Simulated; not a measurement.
# What PBE and B3LYP cost for CH2BOSb

CH2BOSb (SMILES B#C[O][SbH2]) has 6 atoms, and is taken here as neutral and with spin multiplicity 1. A geometry optimisation at the B3LYP-D4/def2-SVPD level (111 basis functions) took 57 s, on 2 threads of an Arm Neoverse V2.

Neighbour distances at the start: Sb–O 2.51 Å, C–O 1.21 Å, B–C 1.53 Å, Sb–H 1.73 to 1.74 Å. Geometry optimisations, run with an electronic-structure code. Settings: core potential. Hardware for each run: 1 thread of an AMD EPYC (Zen 3).
- PBE-D4 (def2-SVP, 78 functions): 2.3 min; energy −379.13288 hartree, dipole 3.39 D
- r²SCAN-D4 (def2-SVP, 78 functions): 3.9 min; energy −379.30122 hartree, dipole 3.97 D
- r²SCAN-D4 (def2-TZVP, 155 functions): 7.8 min; energy −379.47376 hartree, dipole 4.14 D

No ratio to PBE-D4/def2-SVP is drawn for r²SCAN-D4/def2-SVP or r²SCAN-D4/def2-TZVP, because of different settings or possibly different numbers of steps.

Neighbour distances at the start: Sb–O 2.09 Å, C–O 1.28 Å, B–C 1.33 Å, Sb–H 1.69 to 1.71 Å. Geometry optimisation, run with an electronic-structure code. Settings: def2-SVPD (111 functions); core potential. B3LYP-D4 took 57 s on 2 threads of an Arm Neoverse V2. Result: energy −379.39112 hartree, dipole 4.91 D.

The B3LYP-D4/def2-SVPD run was launched with `dft run input.yaml --threads 2 --pin off --max-ram 3072MiB --backend cpu --events-out ev --progress --plain --runs-dir out`.

Each time is the wall time of a single run on a shared host, where other jobs can slow it. The program was a development build of December 2026, and later builds may differ in speed. Unless noted, its times include a search for a lower state from other starts. Results belong to these settings; their convergence is not shown here.
